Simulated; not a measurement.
What PBE and HSE06 cost for ZnGa63O95

The system is a supercell of composition ZnGa63O95. A run at the HSE06 level (159 atoms, 1×1×1 k mesh) needed 46 s, on one NVIDIA H100 GPU and 4 threads of an AMD EPYC 7R13 (Zen 3).

Cell: 159 atoms, edges of 12.456, 12.333 and 11.754 Å, angles of 90°, 103.7° and 90°, 11.03 Å³ per atom. Single points with forces, computed with an electronic-structure code. Settings: spin-polarised; total moment held. Hardware for each run: one NVIDIA H100 GPU and 4 threads of an AMD EPYC 7R13 (Zen 3).

Method  Basis                         k mesh         Gap (eV)  Largest force (eV/Å)  Net moment (μB)  Wall time
PBE     PAW (an earlier set), 420 eV  1×1×1 shifted  0.02      0.073                 1.00             5.6 s
r²SCAN  PAW (an earlier set), 500 eV  1×1×1          0.03      0.279                 1.00             5.9 s
HSE06   PAW (an earlier set), 420 eV  1×1×1          0.17      0.360                 1.00             46 s

No ratio to PBE is drawn for r²SCAN or HSE06, since the runs differ in settings. At one k point in this cell, the results of HSE06 may be off.

Times are wall-clock times, each measured once on a shared host, where other jobs can slow it. Other jobs may have used the GPU too. The times of the program are those of a development build of December 2026. With spin, its times can include a search for a lower state. Gaps lie between the cell's highest filled and lowest empty level on the k mesh. Results belong to these settings; their convergence is not shown here.
